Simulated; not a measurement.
# CuB64N64 at 3 levels of theory: results, times and hardware

The system is a supercell of composition CuB64N64. A run at the HSE06 level (129 atoms, 1×1×1 shifted k mesh) finished in 58 s, on one NVIDIA H100 GPU and 4 threads of an AMD EPYC 7R13 (Zen 3), building on an earlier run. Every run below took under a minute.

Cell: 129 atoms, edges of 9.953, 9.953 and 12.991 Å, angles of 90°, 90° and 120°, 8.64 Å³ per atom. Single points with forces, run with an electronic-structure code. Settings: spin-polarised; total moment held. Each run used one NVIDIA H100 GPU and 4 threads of an AMD EPYC 7R13 (Zen 3).

| Method | Basis | k mesh | Gap (eV) | Largest force (eV/Å) | Net moment (μB) | Wall time | Notes |
| --- | --- | --- | --- | --- | --- | --- | --- |
| PBE | PAW (an earlier set), 420 eV | 2×2×2 shifted | 0.03 | 0.154 | 1.00 | 27 s | started from an earlier run; also populations, field gradients and analysis of states |
| r²SCAN | PAW (an earlier set), 500 eV | 1×1×1 shifted | 0.34 | 0.147 | 1.00 | 5.5 s |  |
| HSE06 | PAW (an earlier set), 420 eV | 1×1×1 shifted | 0.60 | 0.116 | 1.00 | 58 s | started from an earlier run; also populations, field gradients and analysis of states |

No ratio to PBE is drawn for r²SCAN or HSE06, since the runs differ in settings. At one k point in this cell, the results of HSE06 may be off.

Times are wall-clock times, each measured once on a shared host, where other jobs can slow it. Other jobs may have used the GPU too. The program was a development build of December 2026, and later builds may differ in speed. With spin, its times can include a search for a lower state. Gaps lie between the cell's highest filled and lowest empty level on the k mesh. The 1×1×1 mesh is coarse, and a denser one would cost more. Results belong to these settings; their convergence is not shown here.
